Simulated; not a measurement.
# CH5AlOSi: results and run times by method

CH5AlOSi has 9 atoms, and is taken here as neutral and with spin multiplicity 1. A run at the CCSD(T)/def2-TZVPP level (216 basis functions) needed 53 s, on 2 threads of an Intel Xeon Platinum 8375C (Ice Lake). Every run below took under a minute.

Neighbour distances include: Al–Si 2.33 Å, Al–O 1.96 Å, Si–C 1.89 Å, Al–C 1.96 Å. Single points, run with an electronic-structure code. Each one ran with 2 threads of an Intel Xeon Platinum 8375C (Ice Lake).

| Method | Basis | Energy (hartree) | Correlation energy (hartree) | HOMO–LUMO gap (eV) | Dipole (D) | Wall time | Notes |
| --- | --- | --- | --- | --- | --- | --- | --- |
| BLYP-D4 | def2-TZVPP (216 functions) | −648.22961 | – | 3.31 | – | 2.7 s |  |
| revPBE-D4 | def2-TZVPP (216 functions) | −648.12291 | – | 3.37 | – | 2.6 s |  |
| B97M-V | def2-TZVPP (216 functions) | −648.10041 | – | 3.74 | – | 8.5 s |  |
| r²SCAN-D4 | def2-TZVPP (216 functions) | −648.13746 | – | 3.83 | 2.26 | 5.5 s | also forces |
| HSE06-D4 | def2-TZVPP (216 functions) | −647.87061 | – | 4.43 | – | 4.2 s |  |
| PBE0-D4 | def2-TZVPP (216 functions) | −647.88942 | – | 5.19 | – | 3.7 s |  |
| ωB97X-V | def2-TZVPP (216 functions) | −648.12530 | – | 9.30 | – | 12 s |  |
| B2PLYP | def2-TZVPP (216 functions) | −647.92183 | – | – | – | 6.0 s | 12 frozen orbitals |
| MP2 | def2-QZVPP (404 functions) | −647.14792 | −0.65615 | – | – | 19 s | 12 frozen orbitals |
| RPA@PBE | def2-TZVPP (216 functions) | −647.45858 | −1.04402 | – | – | 7.0 s | 12 frozen orbitals |
| CCSD(T) | def2-TZVPP (216 functions) | −647.14736 | −0.67673 | – | – | 53 s | 12 frozen orbitals |

On like hardware and at like settings, B2PLYP/def2-TZVPP took about 2.3 times as long as BLYP-D4/def2-TZVPP, RPA@PBE/def2-TZVPP about 2.6 times and CCSD(T)/def2-TZVPP about 20 times. No ratio to BLYP-D4/def2-TZVPP is drawn for r²SCAN-D4/def2-TZVPP or MP2/def2-QZVPP, since the runs differ in settings.

The CCSD(T)/def2-TZVPP run was launched with `dft run in.yaml --threads 2 --pin off --events-out ev --progress --plain --max-ram 4352MiB`.

Times are wall-clock times, each measured once on a shared host, where other jobs can slow it. The program was a development build of December 2026, and later builds may differ in speed. Unless noted, its times include a search for a lower state from other starts. The results hold for the settings shown, and need not be converged.
